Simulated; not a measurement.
# What PBE and CCSD(T) cost for CH2BS

CH2BS has 5 atoms, and is taken here with a charge of +1 and with spin multiplicity 1. A run at the CCSD(T)/def2-TZVPP level (132 basis functions) needed 3.1 s, on 2 threads of an Arm Neoverse V2. Every run below took under ten seconds.

Neighbour distances include: C–S 1.64 Å, B–S 1.81 Å, B–C 1.48 Å, C–H 1.09 Å. The geometry need not be a minimum. Single points, run with an electronic-structure code. Settings: def2-TZVPP (132 functions). Each one ran with 2 threads of an Arm Neoverse V2.

| Method | Energy (hartree) | Correlation energy (hartree) | HOMO–LUMO gap (eV) | Wall time | Notes |
| --- | --- | --- | --- | --- | --- |
| PBE-D4 | −461.77170 | – | – | 0.85 s |  |
| r²SCAN-D4 | −461.96361 | – | – | 1.9 s |  |
| B3LYP-D4 | −462.05821 | – | – | 1.2 s |  |
| PBE0-D4 | −461.81047 | – | 5.44 | 1.1 s |  |
| ωB97M-V | −461.98521 | – | – | 3.3 s |  |
| CCSD(T) | −461.40478 | −0.44548 | – | 3.1 s | 7 frozen orbitals |

At the same numerical settings on the same kind of machine, ωB97M-V took about 1.8 times as long as r²SCAN-D4, and CCSD(T) about 1.7 times.

The CCSD(T) run was launched with `dft run in.yaml --threads 2 --pin off --events-out ev --progress --plain --max-ram 4352MiB`.

Each time is the wall time of a single run on a host shared with other jobs, which makes it rough. The times of the program are those of a development build of December 2026. Unless noted, its times include a search for a lower state from other starts. The results hold for the settings shown, and need not be converged.
